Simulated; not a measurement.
# In4P5H16: results and run times by method

In4P5H16 has 25 atoms, and is taken here with a charge of +1 and with spin multiplicity 1. A run at the MP2/def2-SVP level (274 basis functions) took 18 s, on 4 threads of an Arm Neoverse V2, building on an earlier run. Every run below took under five minutes.

Neighbour distances: In–P 2.60 to 2.69 Å, In–H 1.72 Å, P–H 1.43 Å. Single points, computed with an electronic-structure code. Settings: no search from other starts; core potential. Each one ran with 4 threads of an Arm Neoverse V2.
- PBE-D4 (def2-SVP, 274 functions; started from an earlier run): 8.0 s; energy −2475.44461 hartree, HOMO–LUMO gap 4.48 eV
- r²SCAN-D4 (def2-TZVP, 481 functions; started from an earlier run; also forces): 43 s; energy −2477.01553 hartree, HOMO–LUMO gap 4.87 eV
- HSE06 (def2-TZVP, 481 functions; also forces): 63 s; energy −2476.15221 hartree
- PBE0-D4 (def2-SVP, 274 functions; started from an earlier run): 15 s; energy −2475.62001 hartree, HOMO–LUMO gap 6.26 eV
- MP2 (def2-SVP, 274 functions; 41 frozen orbitals; started from an earlier run): 18 s; energy −2470.17847 hartree, correlation energy −0.99994 hartree

No ratio to PBE-D4/def2-SVP is drawn for the higher levels, because of different settings or a start from an earlier run.

The MP2/def2-SVP run was launched with `dft run in.yaml --threads 4 --pin off --events-out ev --progress --plain --max-ram 6963MiB`.

Each time is the wall time of a single run on a shared host, where other jobs can slow it. The times of the program are those of a development build of December 2026. The results hold for the settings shown, and need not be converged.
